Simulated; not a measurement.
# Zr31GaO63: results and run times by method

The system is a supercell of composition Zr31GaO63 with a charge of +1 per cell. A run at the HSE06 level (95 atoms, 1×1×1 k mesh) needed 2.9 min, on 8 threads of an Intel Xeon Platinum 8259CL (Cascade Lake). Every run below took under five minutes.

Cell: 95 atoms, edges of 10.379, 10.483 and 10.758 Å, angles of 90°, 99.7° and 90°, 12.15 Å³ per atom. Single points with forces, run with an electronic-structure code. Settings: no spin polarisation. Hardware for each run: 8 threads of an Intel Xeon Platinum 8259CL (Cascade Lake).
- PBE (plane waves to 420 eV with PAW (an earlier set); 1×1×1 shifted mesh): 18 s; gap 3.64 eV, largest force 0.026 eV/Å
- r²SCAN (plane waves to 500 eV with PAW (an earlier set); 1×1×1 mesh): 19 s; gap 3.94 eV, largest force 0.199 eV/Å
- HSE06 (plane waves to 420 eV with PAW (an earlier set); 1×1×1 mesh): 2.9 min; gap 4.99 eV, largest force 0.372 eV/Å

No ratio to PBE is drawn for r²SCAN or HSE06, since the runs differ in settings.

The HSE06 run was launched with `dft run input.yaml --threads 8 --pin off --max-ram 19783MiB --backend cpu --events-out ev --progress --plain --runs-dir out`.

Each time is the wall time of a single run on a shared host, where other jobs can slow it. The program was a development build of December 2026, and later builds may differ in speed. Gaps lie between the cell's highest filled and lowest empty level on the k mesh. Results belong to these settings; their convergence is not shown here.
